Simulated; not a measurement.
# What LDA and CCSD(T) cost for C7H9N

C7H9N (SMILES Cc1cncc(C)c1) has 17 atoms, and is taken here as neutral and with spin multiplicity 1. A run at the CCSD(T)/def2-TZVPP level (374 basis functions) needed 14 s, on one NVIDIA H100 GPU and 2 threads of an AMD EPYC 7R13 (Zen 3). Every run below took under a minute.

Neighbour distances: C–N 1.33 Å, C–C 1.39 to 1.50 Å, C–H 1.09 Å. Single points, computed with an electronic-structure code. Each run used one NVIDIA H100 GPU and 2 threads of an AMD EPYC 7R13 (Zen 3).

| Method | Basis | Energy (hartree) | Correlation energy (hartree) | HOMO–LUMO gap (eV) | Dipole (D) | Wall time | Notes |
| --- | --- | --- | --- | --- | --- | --- | --- |
| LDA | def2-TZVPP (374 functions) | −324.06797 | – | 3.84 | – | 6.0 s |  |
| revPBE-D4 | def2-TZVPP (374 functions) | −326.99618 | – | 4.02 | – | 3.2 s |  |
| B97M-V | def2-TZVPP (374 functions) | −327.04656 | – | 4.72 | – | 3.8 s |  |
| r²SCAN-D4 | def2-TZVPP (374 functions) | −326.84890 | – | 4.46 | 2.66 | 4.8 s | also forces |
| CAM-B3LYP-D4 | def2-TZVPP (374 functions) | −326.86952 | – | 8.63 | – | 4.5 s |  |
| HSE06-D4 | def2-TZVPP (374 functions) | −326.63796 | – | 5.59 | – | 5.5 s |  |
| PBE0-D4 | def2-TZVPP (374 functions) | −326.65762 | – | 6.36 | – | 4.8 s |  |
| PBE-QIDH | def2-TZVPP (374 functions) | −326.59164 | – | – | – | 4.1 s | 8 frozen orbitals |
| MP2 | def2-QZVPP (726 functions) | −326.31907 | −1.41839 | – | – | 8.5 s | 8 frozen orbitals |
| RPA@PBE | def2-TZVPP (374 functions) | −326.94564 | −2.12929 | – | – | 5.5 s | 8 frozen orbitals |
| CCSD(T) | def2-TZVPP (374 functions) | −326.32509 | −1.43831 | – | – | 14 s | 8 frozen orbitals |

No ratio to LDA/def2-TZVPP is drawn for the higher levels, because of different settings or a GPU on a shared host.

The CCSD(T)/def2-TZVPP run was launched with `dft run in.yaml --threads 2 --pin off --events-out ev --progress --plain --max-ram 32768MiB --backend cuda --devices 0, --max-vram 18GiB`.

Times are wall-clock times, each measured once on a shared host, where other jobs can slow it. Other jobs may have used the GPU too. The program was a development build of December 2026, and later builds may differ in speed. Unless noted, its times include a search for a lower state from other starts. The results hold for the settings shown, and need not be converged.
